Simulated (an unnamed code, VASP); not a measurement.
How long does r²SCAN take for TaH3?

The system is a crystal of composition TaH3. A run at the r²SCAN level (4 atoms, 5×5×5 shifted k mesh) needed 22 s in VASP, with 1 MPI rank on an Intel Xeon Platinum 8488C (Sapphire Rapids).

Starting cell: 4 atoms, space group Pm-3m, edges of 4.168 Å, angles of 90°, 18.10 Å³ per atom. Relaxation of cell and atoms, run with the unnamed code. Settings: plane waves to 420 eV with PAW; a 4×4×4 k mesh; no spin polarisation; PBE. Result: relaxed volume 12.03 Å³/atom, no gap.

Another cell: 4 atoms, space group Pm-3m, edges of 3.322 Å, angles of 90°, 9.17 Å³ per atom. Single point, run with VASP 6.6.1. Settings: plane waves to 520 eV with PAW (H, Ta_pv); a 5×5×5 shifted k mesh; no spin polarisation. r²SCAN took 22 s with 1 MPI rank on an Intel Xeon Platinum 8488C (Sapphire Rapids). Result: no gap, pressure −33.0 GPa.

The time of r²SCAN includes a first step with PBE, which took 4.9 s.

Each step of the r²SCAN run was launched with:
    mpirun -np 1 vasp_std > vasp.out

Each time is the wall time of a single run on a shared host, where other jobs can slow it. The unnamed code was a development build of December 2026. The results hold for the settings shown, and need not be converged.
